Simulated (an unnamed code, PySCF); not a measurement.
How long does CCSD(T) take for C6H7BF2?

C6H7BF2 (SMILES C=C1CCC1=CB(F)F) has 16 atoms, and is taken here as neutral and with spin multiplicity 1. A run at the CCSD(T)/def2-SVP level (161 basis functions) finished in 77 s in the unnamed code, on 4 threads of an Arm Neoverse V1.

Neighbour distances: B–F 1.32 to 1.33 Å, C–C 1.34 to 1.55 Å, B–C 1.54 Å, C–H 1.09 to 1.10 Å. Single points, computed with the unnamed code. Each run used 4 threads of an Arm Neoverse V1.

Method   Basis                       Energy (hartree)  Correlation energy (hartree)  Wall time  Notes
MP2      def2-TZVPP (377 functions)  −456.65027        −1.54499                      16 s       9 frozen orbitals
CCSD(T)  def2-SVP (161 functions)    −455.91409        −1.33769                      77 s       9 frozen orbitals

No cost ratio is given, since the runs differ in settings.

Another geometry was used too. Neighbour distances: B–F 1.32 to 1.33 Å, C–C 1.33 to 1.54 Å, B–C 1.54 Å, C–H 1.08 to 1.09 Å. NMR calculation with field gradients and fields on a grid, computed with PySCF 2.14.0 (with in-house routines). Settings: pcSseg-1 (188 functions); density fitting; PBE0. Result: mean C shielding 82.4 ppm, mean H shielding 27.59 ppm, HOMO–LUMO gap 5.06 eV.

Another geometry was used too. Neighbour distances: B–F 1.32 to 1.33 Å, C–C 1.33 to 1.54 Å, B–C 1.54 Å, C–H 1.07 to 1.09 Å. Single point, run with the unnamed code. Settings: def2-SVP (161 functions); no search from other starts. r²SCAN-D4 took 2.6 s on 4 threads of an Arm Neoverse V1. Result: energy −456.87286 hartree.

The CCSD(T)/def2-SVP run was launched with:
    dft run input.yaml --threads 4 --pin off --max-ram 7830MiB --events-out events.jsonl --progress --plain --runs-dir runs

Times are wall-clock times, each measured once on a shared host, where other jobs can slow it. The times of the unnamed code are those of a development build of December 2026. Unless noted, its times include a search for a lower state from other starts. Results belong to these settings; their convergence is not shown here.
